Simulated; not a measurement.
# How long does PBE0 take for C4H7CuN2Se?

C4H7CuN2Se has 15 atoms, and is taken here with a charge of −1 and with spin multiplicity 2. A run at the PBE0-D4/def2-SVP level (182 basis functions) needed 26 s, on 4 threads of an Arm Neoverse V1.

Neighbour distances include: Cu–Se 2.27 Å, C–Se 1.97 Å, Cu–C 1.91 Å, C–N 1.35 to 1.38 Å. Single points, run with an electronic-structure code. Settings: def2-SVP (182 functions); unrestricted; no search from other starts. Each one ran with 4 threads of an Arm Neoverse V1.
- PBE-D4 (started from an earlier run): 13 s; energy −4306.57227 hartree
- r²SCAN-D4 (started from an earlier run): 25 s; energy −4307.32335 hartree
- PBE0-D4: 26 s; energy −4306.66368 hartree

No ratio to PBE-D4 is drawn for r²SCAN-D4 or PBE0-D4, because of different settings or a start from an earlier run. The highest filled level lies above zero in at least one run, where the extra charge is then held only by the finite basis.

The PBE0-D4 run was launched with `dft run in.yaml --threads 4 --pin off --events-out ev --progress --plain --max-ram 4787MiB`.

Times are wall-clock times, each measured once on a host shared with other jobs, which makes it rough. The times of the program are those of a development build of December 2026. Results belong to these settings; their convergence is not shown here.
